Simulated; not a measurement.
What PBE and CCSD(T) cost for GeSiPH9

GeSiPH9 has 12 atoms, and is taken here as neutral and with spin multiplicity 1. A run at the CCSD(T)/def2-TZVPP level (258 basis functions) needed 19 s, on 8 threads of an Intel Xeon 6975P-C (Granite Rapids). Every run below took under a minute.

Neighbour distances: Ge–P 2.32 Å, Ge–H 1.54 Å, P–H 1.42 Å, Si–H 1.48 to 1.49 Å. No bond of normal length joins GePH5 and SiH4, which come within 2.88 Å. The geometry need not be a minimum. Single points, run with an electronic-structure code. Each run used 8 threads of an Intel Xeon 6975P-C (Granite Rapids).

Method     Basis                       Energy (hartree)  Correlation energy (hartree)  HOMO–LUMO gap (eV)  Wall time  Notes
LDA        def2-TZVPP (258 functions)  −2707.56431       –                             –                   0.55 s
PBE-D4     def2-TZVPP (258 functions)  −2712.60897       –                             –                   0.75 s
B97M-V     def2-TZVPP (258 functions)  −2712.70642       –                             –                   2.4 s
r²SCAN-D4  def2-TZVPP (258 functions)  −2713.18382       –                             –                   1.2 s
HF         STO-3G (45 functions)       −2679.49456       –                             –                   0.10 s
B3LYP-D4   def2-TZVPP (258 functions)  −2713.36765       –                             –                   1.0 s
PBE0-D4    def2-TZVPP (258 functions)  −2712.73297       –                             7.66                1.2 s
ωB97M-V    def2-TZVPP (258 functions)  −2713.05475       –                             –                   2.4 s
B2PLYP     def2-TZVPP (258 functions)  −2712.62325       –                             –                   1.9 s      19 frozen orbitals
MP2        def2-QZVPP (499 functions)  −2711.20188       −0.86234                      –                   7.0 s      19 frozen orbitals
RPA@PBE    def2-TZVPP (258 functions)  −2711.28333       −1.06871                      –                   1.6 s      19 frozen orbitals
CCSD(T)    def2-TZVPP (258 functions)  −2710.94124       −0.66331                      –                   19 s       19 frozen orbitals

At the same numerical settings on the same kind of machine, B2PLYP/def2-TZVPP took about 0.81 times as long as B97M-V/def2-TZVPP, RPA@PBE/def2-TZVPP about 0.68 times and CCSD(T)/def2-TZVPP about 7.8 times. A ratio under one can come from fewer iterations or a quieter host. No ratio to B97M-V/def2-TZVPP is drawn for MP2/def2-QZVPP, since the runs differ in settings.

The CCSD(T)/def2-TZVPP run was launched with:
    dft run in.yaml --threads 8 --pin off --events-out ev --progress --plain --max-ram 19148MiB

Times are wall-clock times, each measured once on a shared host, where other jobs can slow it. The times of the program are those of a development build of December 2026. Unless noted, its times include a search for a lower state from other starts. The results hold for the settings shown, and need not be converged.
